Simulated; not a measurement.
# What PBE and r²SCAN cost for ScPb3

The system is a crystal of composition ScPb3. A run at the r²SCAN level (4 atoms, 4×4×4 k mesh) finished in 7.3 s, on 1 thread of an Arm Neoverse V2.

Cell: 4 atoms, space group Pm-3m, edges of 4.826 Å, angles of 90°, 28.11 Å³ per atom. Single points with forces and stress, run with an electronic-structure code. Settings: a 4×4×4 k mesh; no spin polarisation.
- PBE (plane waves to 420 eV with PAW): 3.5 s on 1 thread of an Arm Neoverse V1; no gap, pressure 0.2 GPa
- r²SCAN (plane waves to 500 eV with PAW): 7.3 s on 1 thread of an Arm Neoverse V2; no gap, pressure −1.2 GPa

No ratio is drawn from the two times, since the runs differ in hardware and settings.

The starting cell is the same as above. Relaxation of cell and atoms, run with an electronic-structure code. Settings: plane waves to 500 eV with PAW; a 10×10×10 k mesh; no spin polarisation. r²SCAN took 2.0 min on 1 thread of an Arm Neoverse V2. Result: relaxed volume 27.36 Å³/atom, no gap.

The r²SCAN (single point) run was launched with `dft run input.yaml --threads 1 --pin off --max-ram 3072MiB --backend cpu --events-out ev --progress --plain --runs-dir out`.

Each time is the wall time of a single run on a host shared with other jobs, which makes it rough. The times of the program are those of a development build of December 2026. Results belong to these settings; their convergence is not shown here.
